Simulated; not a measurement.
# What PBE and full CI cost for BeH3

BeH3 has 4 atoms, and is taken here with a charge of +1 and with spin multiplicity 1. A run at the full CI/cc-pVTZ level (72 basis functions) finished in 7.5 s, on 1 thread of an Arm Neoverse V2. Every run below took under a minute.

Neighbour distances: Be–H 1.32 Å. No bond of normal length joins BeH, H and H, which come within 0.78 Å. The geometry need not be a minimum. Single points, run with an electronic-structure code.

| Method | Basis | Energy (hartree) | Correlation energy (hartree) | HOMO–LUMO gap (eV) | Wall time | Hardware | Notes |
| --- | --- | --- | --- | --- | --- | --- | --- |
| LDA | cc-pVTZ (72 functions) | −15.89718 | – | – | 0.27 s | 1 thread, Arm Neoverse V2 |  |
| PBE | cc-pVTZ (72 functions) | −16.11481 | – | 4.88 | 0.42 s | 1 thread, Arm Neoverse V2 |  |
| r²SCAN | cc-pVTZ (72 functions) | −16.14499 | – | – | 0.81 s | 1 thread, Arm Neoverse V2 |  |
| HF | def2-SVPD (36 functions) | −16.00246 | – | 13.67 | 0.09 s | 1 thread, AMD EPYC 7B13 (Zen 3) | no search from other starts |
| HSE06 | cc-pVTZ (72 functions) | −16.12368 | – | – | 0.51 s | 1 thread, Arm Neoverse V2 |  |
| PBE0 | cc-pVTZ (72 functions) | −16.12563 | – | 7.22 | 0.39 s | 1 thread, Arm Neoverse V2 |  |
| ωB97M-V | cc-pVTZ (72 functions) | −16.13836 | – | 11.44 | 1.6 s | 1 thread, Arm Neoverse V2 |  |
| B2PLYP | cc-pVTZ (72 functions) | −16.13919 | – | – | 0.60 s | 1 thread, Arm Neoverse V2 | 1 frozen orbital |
| MP2 | aug-cc-pVDZ (50 functions) | −16.07223 | −0.05457 | – | 0.48 s | 1 thread, AMD EPYC 7B13 (Zen 3) | 1 frozen orbital; unrestricted |
| RPA@PBE | cc-pVTZ (72 functions) | −16.17272 | −0.15441 | – | 0.57 s | 1 thread, Arm Neoverse V2 | 1 frozen orbital |
| SC-NEVPT2(2,2) | cc-pVTZ (72 functions) | −16.08663 | – | – | 0.69 s | 1 thread, Arm Neoverse V2 | frozen core |
| CCSD(T) | cc-pVTZ (72 functions) | −16.10248 | −0.07944 | – | 0.39 s | 1 thread, Arm Neoverse V2 | 1 frozen orbital |
| CCSD(T) | def2-QZVPP (126 functions) | −16.10574 | −0.08133 | – | 2.1 s | 1 thread, Arm Neoverse V1 | 1 frozen orbital |
| BCCD(T) | cc-pVTZ (72 functions) | −16.10248 | −0.07944 | – | 0.51 s | 1 thread, Arm Neoverse V2 | 1 frozen orbital |
| CCSDT | cc-pVTZ (72 functions) | −16.11051 | −0.08740 | – | 37 s | 1 thread, Arm Neoverse V2 | no frozen orbitals; density fitting; also forces |
| CCSDT(Q) | cc-pVTZ (72 functions) | −16.10256 | −0.07952 | – | 6.0 s | 1 thread, Arm Neoverse V2 | 1 frozen orbital |
| full CI | cc-pVTZ (72 functions) | −16.10256 | – | – | 7.5 s | 1 thread, Arm Neoverse V2 | 1 frozen orbital |

With matching settings and hardware, CCSDT(Q)/cc-pVTZ took about 3.6 times as long as ωB97M-V/cc-pVTZ, and full CI/cc-pVTZ about 4.6 times. No ratio to ωB97M-V/cc-pVTZ is drawn for the other higher levels, because of different hardware or settings or a very short run.

The full CI/cc-pVTZ run was launched with `dft run in.yaml --threads 1 --pin off --events-out ev --progress --plain --max-ram 2393MiB`.

Each time is the wall time of a single run on a host shared with other jobs, which makes it rough. The program was a development build of December 2026, and later builds may differ in speed. Unless noted, its times include a search for a lower state from other starts. Results belong to these settings; their convergence is not shown here.
